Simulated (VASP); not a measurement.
C64O: results and run times by method

The system is a supercell of composition C64O. A run at the r²SCAN level (65 atoms, 1×1×1 shifted k mesh) took 18 min in VASP, with 1 MPI rank on an Intel Xeon Platinum 8488C (Sapphire Rapids).

Cell: 65 atoms, edges of 7.108 Å, angles of 90°, 5.52 Å³ per atom. Single points with forces and stress, run with VASP 6.6.1. Settings: plane waves to 520 eV with PAW (C, O); a 1×1×1 shifted k mesh; no spin polarisation; symmetry off. Hardware for each run: 1 MPI rank on an Intel Xeon Platinum 8488C (Sapphire Rapids).

Method  Gap (eV)  Pressure (GPa)  Largest force (eV/Å)  Wall time  Notes
PBEsol  4.72      13.6            0.183                 7.3 min
r²SCAN  5.17      16.5            0.368                 18 min     also fields on a grid

No ratio is drawn from the two times, since the runs differ in settings. From PBEsol to r²SCAN the gap goes from 4.72 to 5.17 eV. The time of r²SCAN includes a first step with PBE, which took 5.8 min.

Each step of the r²SCAN run was launched with:
    mpirun -np 1 vasp_std > vasp.out

Times are wall-clock times, each measured once on a shared host, where other jobs can slow it. Gaps lie between the cell's highest filled and lowest empty level on the k mesh. The 1×1×1 mesh is coarse, and a denser one would cost more. Results belong to these settings; their convergence is not shown here.
